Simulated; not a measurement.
# Timings for Sr2S3: PBE, CCSD(T) and more

Sr2S3 has 5 atoms, and is taken here as neutral and with spin multiplicity 1. A run at the CCSD(T)/def2-TZVPP level (206 basis functions) needed 1.8 min, on 4 threads of an Arm Neoverse V2, building on an earlier run.

Neighbour distances: Sr–Sr 3.59 Å, Sr–S 2.69 to 2.87 Å, S–S 2.21 Å. Single points, run with an electronic-structure code. Settings: no search from other starts.

| Method | Basis | Energy (hartree) | Correlation energy (hartree) | HOMO–LUMO gap (eV) | Wall time | Hardware | Notes |
| --- | --- | --- | --- | --- | --- | --- | --- |
| BLYP-D4 | def2-TZVP (177 functions) | −1256.21301 | – | 1.90 | 2.3 s | 4 threads, Arm Neoverse V2 | core potential; started from an earlier run |
| PBE-D4 | def2-TZVP (177 functions) | −1255.77257 | – | 2.09 | 1.9 s | 4 threads, Arm Neoverse V2 | core potential; started from an earlier run |
| r²SCAN-D4 | def2-TZVP (177 functions) | −1256.22797 | – | 2.75 | 5.5 s | 4 threads, Arm Neoverse V2 | core potential; started from an earlier run |
| HF | STO-3G (71 functions) | −7377.83663 | – | 7.45 | 0.40 s | 4 threads, Arm Neoverse V2 |  |
| B3LYP-D4 | def2-TZVP (177 functions) | −1256.35286 | – | 3.08 | 3.5 s | 4 threads, Arm Neoverse V1 | core potential; started from an earlier run |
| PBE0-D4 | def2-TZVP (177 functions) | −1255.85117 | – | 3.56 | 3.9 s | 4 threads, Arm Neoverse V1 | core potential; started from an earlier run |
| ωB97X-V | def2-TZVP (177 functions) | −1256.05722 | – | 6.85 | 9.5 s | 4 threads, Arm Neoverse V2 | core potential; started from an earlier run |
| MP2 | def2-TZVP (177 functions) | −1254.41447 | −0.84763 | – | 2.1 s | 4 threads, Arm Neoverse V2 | 15 frozen orbitals; core potential; started from an earlier run |
| RPA@PBE | def2-TZVP (177 functions) | −1254.84237 | −1.33910 | – | 4.4 s | 4 threads, Arm Neoverse V2 | 15 frozen orbitals; core potential; started from an earlier run |
| CCSD(T) | def2-TZVPP (206 functions) | −1254.60824 | −1.03942 | – | 1.8 min | 4 threads, Arm Neoverse V2 | 15 frozen orbitals; core potential; started from an earlier run |

No ratio to PBE-D4/def2-TZVP is drawn for the higher levels, because of different hardware or settings or a start from an earlier run.

The CCSD(T)/def2-TZVPP run was launched with `dft run in.yaml --threads 4 --pin off --events-out ev --progress --plain --max-ram 4787MiB`.

Times are wall-clock times, each measured once on a host shared with other jobs, which makes it rough. The program was a development build of December 2026, and later builds may differ in speed. Results belong to these settings; their convergence is not shown here.
